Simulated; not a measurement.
# The cost of calculations on CFNSi

CFNSi (SMILES N#C[Si]F) has 4 atoms, and is taken here as neutral and with spin multiplicity 3, which need not be its ground state. A run at the CCSD(T)/def2-TZVPP level (135 basis functions) finished in 27 s, on 2 threads of an Arm Neoverse V2. Every run below took under a minute.

Neighbour distances: Si–F 1.63 Å, Si–C 1.81 Å, C–N 1.16 Å. Single points, run with an electronic-structure code. Settings: unrestricted. Hardware for each run: 2 threads of an Arm Neoverse V2.
- r²SCAN-D4 (def2-SVP, 60 functions; no search from other starts): 1.5 s; energy −481.75977 hartree
- HF (STO-3G, 24 functions): 0.12 s; energy −474.69888 hartree

No cost ratio is given, since the runs differ in settings. ⟨S²⟩ of the unrestricted determinant reaches 2.20, against 2.00 for a pure spin state.

Another geometry was used too. Neighbour distances: Si–F 1.59 Å, Si–C 1.79 Å, C–N 1.16 Å. Single point, run with an electronic-structure code. Settings: def2-TZVPP (135 functions); unrestricted. CCSD(T) (8 frozen orbitals) took 27 s on 2 threads of an Arm Neoverse V2. Result: energy −481.43468 hartree, correlation energy −0.68394 hartree.

The CCSD(T)/def2-TZVPP run was launched with `dft run input.yaml --threads 2 --pin off --max-ram 4350MiB --events-out events.jsonl --progress --plain --runs-dir runs`.

Times are wall-clock times, each measured once on a host shared with other jobs, which makes it rough. The program was a development build of December 2026, and later builds may differ in speed. Unless noted, its times include a search for a lower state from other starts. Results belong to these settings; their convergence is not shown here.
